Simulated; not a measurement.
# How long does CCSD(T) take for Si3NH7F4?

Si3NH7F4 has 15 atoms, and is taken here as neutral and with spin multiplicity 1. A run at the CCSD(T)/def2-TZVPP level (379 basis functions) needed 22 s, on one NVIDIA H100 GPU and 2 threads of an AMD EPYC 7R13 (Zen 3). Every run below took under a minute.

Neighbour distances: Si–F 1.57 Å, Si–N 1.70 to 1.77 Å, Si–H 1.48 Å, F–H 0.94 Å. No bond of normal length joins Si3NH6F3 and HF, which come within 1.90 Å. Single points, computed with an electronic-structure code.

| Method | Basis | Energy (hartree) | Correlation energy (hartree) | HOMO–LUMO gap (eV) | Wall time | Hardware | Notes |
| --- | --- | --- | --- | --- | --- | --- | --- |
| BLYP-D4 | def2-TZVPP (379 functions) | −1327.30231 | – | – | 2.8 s | 1 × NVIDIA H100 + 2 threads, AMD EPYC 7R13 (Zen 3) |  |
| PBE-D4 | def2-TZVPP (379 functions) | −1326.44034 | – | – | 2.7 s | 1 × NVIDIA H100 + 2 threads, AMD EPYC 7R13 (Zen 3) |  |
| B97M-V | def2-TZVPP (379 functions) | −1326.96504 | – | – | 3.4 s | 1 × NVIDIA H100 + 2 threads, AMD EPYC 7R13 (Zen 3) |  |
| r²SCAN-D4 | def2-TZVPP (379 functions) | −1327.07606 | – | – | 3.0 s | 1 × NVIDIA H100 + 2 threads, AMD EPYC 7R13 (Zen 3) |  |
| HF | STO-3G (59 functions) | −1306.87590 | – | – | 0.66 s | 2 threads, AMD EPYC 7R13 (Zen 3) |  |
| B3LYP-D4 | def2-TZVPP (379 functions) | −1327.43289 | – | – | 3.3 s | 1 × NVIDIA H100 + 2 threads, AMD EPYC 7R13 (Zen 3) |  |
| PBE0-D4 | def2-TZVPP (379 functions) | −1326.53559 | – | 8.19 | 2.5 s | 1 × NVIDIA H100 + 2 threads, AMD EPYC 7R13 (Zen 3) |  |
| ωB97M-V | def2-TZVPP (379 functions) | −1327.16165 | – | – | 3.5 s | 1 × NVIDIA H100 + 2 threads, AMD EPYC 7R13 (Zen 3) |  |
| B2PLYP | def2-TZVPP (379 functions) | −1326.73386 | – | – | 3.0 s | 1 × NVIDIA H100 + 2 threads, AMD EPYC 7R13 (Zen 3) | 20 frozen orbitals |
| MP2 | def2-QZVPP (705 functions) | −1325.41142 | −1.73433 | – | 7.0 s | 1 × NVIDIA H100 + 2 threads, AMD EPYC 7R13 (Zen 3) | 20 frozen orbitals |
| RPA@PBE | def2-TZVPP (379 functions) | −1326.03236 | −2.51848 | – | 4.4 s | 1 × NVIDIA H100 + 2 threads, AMD EPYC 7R13 (Zen 3) | 20 frozen orbitals |
| CCSD(T) | def2-TZVPP (379 functions) | −1325.31532 | −1.68868 | – | 22 s | 1 × NVIDIA H100 + 2 threads, AMD EPYC 7R13 (Zen 3) | 20 frozen orbitals |

No ratio to PBE-D4/def2-TZVPP is drawn for the higher levels, because of different settings or a GPU on a shared host.

The CCSD(T)/def2-TZVPP run was launched with `dft run in.yaml --threads 2 --pin off --events-out ev --progress --plain --max-ram 20480MiB --backend cuda --devices 0, --max-vram 18GiB`.

Each time is the wall time of a single run on a shared host, where other jobs can slow it. Other jobs may have used the GPU too. The times of the program are those of a development build of December 2026. Unless noted, its times include a search for a lower state from other starts. Results belong to these settings; their convergence is not shown here.
